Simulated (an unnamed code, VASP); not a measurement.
# Timings for W10C10: r²SCAN

The system is a slab of composition W10C10. A relaxation of the atoms at the r²SCAN+rVV10 level (20 atoms, 12×7×1 k mesh) took 4.4 min in the unnamed code, on 4 threads of an Intel Xeon 6975P-C (Granite Rapids).

Starting cell: 20 atoms, edges of 2.836, 5.033 and 27.076 Å, angles of 90°. Relaxation of the atoms, run with the unnamed code. Settings: plane waves to 500 eV with PAW (an earlier set); a 12×7×1 k mesh; no spin polarisation. r²SCAN+rVV10 took 4.4 min on 4 threads of an Intel Xeon 6975P-C (Granite Rapids). Result: no gap.

Another structure of this composition: 20 atoms, edges of 5.665, 5.026 and 22.804 Å, angles of 90°. Single point with forces and stress, run with VASP 6.6.1. Settings: plane waves to 520 eV with PAW (C, W_sv); a 5×6×1 k mesh; no spin polarisation; PBE-D3(BJ). Result: no gap, largest force 2.876 eV/Å.

The forces show that the atoms are well away from equilibrium.

The r²SCAN+rVV10 run was launched with `dft run input.yaml --threads 4 --pin off --max-ram 10240MiB --backend cpu --events-out ev --progress --plain --runs-dir out`.

Times are wall-clock times, each measured once on a host shared with other jobs, which makes it rough. The unnamed code was a development build of December 2026, and later builds may differ in speed. Results belong to these settings; their convergence is not shown here.
